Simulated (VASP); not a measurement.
How long does r²SCAN take for V2O?

The system is a crystal of composition V2O. A relaxation of cell and atoms at the r²SCAN+U level (3 atoms, 6×6×4 k mesh) took 14 min in VASP, with 1 MPI rank on an Intel Xeon Platinum 8488C (Sapphire Rapids).

Starting cell: 3 atoms, space group P-3m1, edges of 2.896, 2.896 and 4.770 Å, angles of 90°, 90° and 120°, 11.55 Å³ per atom. Relaxation of cell and atoms, run with VASP 6.6.1. Further output: populations. Settings: plane waves to 660 eV with PAW (O, V_sv); a 6×6×4 k mesh; spin-polarised. r²SCAN+U (U = 3.25 eV on V) took 14 min with 1 MPI rank on an Intel Xeon Platinum 8488C (Sapphire Rapids). Result: relaxed volume 14.39 Å³/atom, no gap, net moment 5.94 μB.

The time of r²SCAN+U includes a first relaxation with PBE, which took 2.8 min.

Another cell: 3 atoms, space group P-3m1, edges of 3.089, 3.089 and 5.265 Å, angles of 90°, 90° and 120°, 14.50 Å³ per atom. Single point with forces, stress and populations, run with VASP 6.6.1. Settings: plane waves to 600 eV with PAW (O, V_sv); a 6×6×4 k mesh; spin-polarised. PBE+U (U = 3.25 eV on V) took 73 s with 1 MPI rank on an AMD EPYC 7R13 (Zen 3). Result: no gap, pressure −0.9 GPa, largest force 0.159 eV/Å, net moment 5.92 μB.

Each step of the r²SCAN+U run was launched with:
    mpirun -np 1 vasp_std > vasp.out

Times are wall-clock times, each measured once on a host shared with other jobs, which makes it rough. The results hold for the settings shown, and need not be converged.
